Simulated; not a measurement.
# Al16BO24: results and run times by method

The system is a supercell of composition Al16BO24 with a charge of +2 per cell. A run at the HSE06 level (41 atoms, 1×1×1 shifted k mesh) needed 74 s, on one NVIDIA H100 GPU and 2 threads of an AMD EPYC 7R13 (Zen 3), building on an earlier run.

Cell: 41 atoms, edges of 5.181, 10.361 and 10.361 Å, angles of 55.3°, 8.54 Å³ per atom. Single points with forces, run with an electronic-structure code. Settings: a 1×1×1 shifted k mesh; spin-polarised; total moment held. Hardware for each run: one NVIDIA H100 GPU and 2 threads of an AMD EPYC 7R13 (Zen 3).

| Method | Basis | Gap (eV) | Largest force (eV/Å) | Net moment (μB) | Wall time | Notes |
| --- | --- | --- | --- | --- | --- | --- |
| PBE | PAW (an earlier set), 550 eV | 1.79 | 0.021 | 1.00 | 13 s |  |
| r²SCAN | PAW (an earlier set), 500 eV | 2.87 | 0.147 | 1.00 | 25 s |  |
| HSE06 | PAW (an earlier set), 420 eV | 3.47 | 0.355 | 1.00 | 74 s | started from an earlier run; also populations, field gradients and analysis of states |

No ratio to PBE is drawn for r²SCAN or HSE06, since the runs differ in settings.

Each time is the wall time of a single run on a shared host, where other jobs can slow it. Other jobs may have used the GPU too. The times of the program are those of a development build of December 2026. With spin, its times can include a search for a lower state. Gaps lie between the cell's highest filled and lowest empty level on the k mesh. The 1×1×1 mesh is coarse, and a denser one would cost more. Results belong to these settings; their convergence is not shown here.
